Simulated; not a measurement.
# The cost of calculations on AlSi2H3Cl2

AlSi2H3Cl2 has 8 atoms, and is taken here as neutral and with spin multiplicity 1. A run at the r²SCAN-D4/def2-SVP level (105 basis functions) needed 2.1 s, on 2 threads of an Intel Xeon Platinum 8259CL (Cascade Lake). Every run below took under ten seconds.

Neighbour distances include: Al–Cl 2.07 Å, Si–Si 2.20 Å, Al–Si 2.44 to 2.50 Å, Cl–H 1.30 Å. No bond of normal length joins AlSi2H2Cl and HCl, which come within 1.76 Å. Single points, computed with an electronic-structure code. Hardware for each run: 2 threads of an Intel Xeon Platinum 8259CL (Cascade Lake).

| Method | Basis | Energy (hartree) | HOMO–LUMO gap (eV) | Wall time | Notes |
| --- | --- | --- | --- | --- | --- |
| r²SCAN-D4 | def2-SVP (105 functions) | −1742.92212 | 1.59 | 2.1 s | no search from other starts |
| HF | STO-3G (48 functions) | −1720.99914 | – | 0.42 s |  |

No cost ratio is given, since the runs differ in settings.

The r²SCAN-D4/def2-SVP run was launched with `dft run input.yaml --threads 2 --pin off --max-ram 4350MiB --events-out events.jsonl --progress --plain --runs-dir runs`.

Each time is the wall time of a single run on a host shared with other jobs, which makes it rough. The times of the program are those of a development build of December 2026. Unless noted, its times include a search for a lower state from other starts. Results belong to these settings; their convergence is not shown here.
